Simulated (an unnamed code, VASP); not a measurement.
What PBE and HSE06 cost for GaAl3Sb4

The system is a crystal of composition GaAl3Sb4. A run at the HSE06 level (8 atoms, 4×4×2 k mesh) needed 4.6 min in the unnamed code, on 4 threads of an Intel Xeon Platinum 8259CL (Cascade Lake).

Cell: 8 atoms, space group Cm, edges of 7.553, 7.553 and 7.549 Å, angles of 99.6°, 99.6° and 33.6°, 29.32 Å³ per atom. Single points with forces, stress and bands on a path, run with the unnamed code. Settings: no spin polarisation. Hardware for each run: 4 threads of an Intel Xeon Platinum 8259CL (Cascade Lake).

Method  Basis        k mesh  Gap (eV)  Pressure (GPa)  Largest force (eV/Å)  Wall time
PBE     PAW, 420 eV  6×6×4   0.77      1.4             0.059                 23 s
r²SCAN  PAW, 500 eV  6×6×4   1.06      0.0             0.001                 29 s
HSE06   PAW, 420 eV  4×4×2   1.40      −0.1            0.062                 4.6 min
PBE0    PAW, 420 eV  4×4×2   2.00      −0.3            0.052                 5.3 min

No ratio to PBE is drawn for r²SCAN, HSE06 or PBE0, since the runs differ in settings.

The cell is the same as above. Single points with forces and stress, run with VASP 6.6.1. Settings: no spin polarisation.

Method  Basis                       k mesh  Gap (eV)  Pressure (GPa)  Largest force (eV/Å)  Notes
PBE     PAW (Al, Ga_d, Sb), 500 eV  6×6×4   0.77      1.5             0.048
r²SCAN  PAW (Al, Ga_d, Sb), 550 eV  6×6×4   1.05      0.1             0.007                 also fields on a grid
PBE0    PAW (Al, Ga_d, Sb), 400 eV  4×4×2   2.05      −0.8            0.050

Starting cell: 8 atoms, space group Cm, edges of 7.618, 7.618 and 7.613 Å, angles of 99.6°, 99.6° and 33.6°, 30.09 Å³ per atom. Relaxation of cell and atoms, run with the unnamed code. Settings: plane waves to 500 eV with PAW; a 6×6×4 k mesh; no spin polarisation. r²SCAN took 2.2 min on 4 threads of an Intel Xeon Platinum 8259CL (Cascade Lake). Result: relaxed volume 29.32 Å³/atom, gap 1.06 eV.

The HSE06 run was launched with:
    dft run input.yaml --threads 4 --pin off --max-ram 6451MiB --backend cpu --events-out ev --progress --plain --runs-dir out

Each time is the wall time of a single run on a shared host, where other jobs can slow it. The times of the unnamed code are those of a development build of December 2026. Gaps are read on the k mesh, which can miss the band edges. Results belong to these settings; their convergence is not shown here.
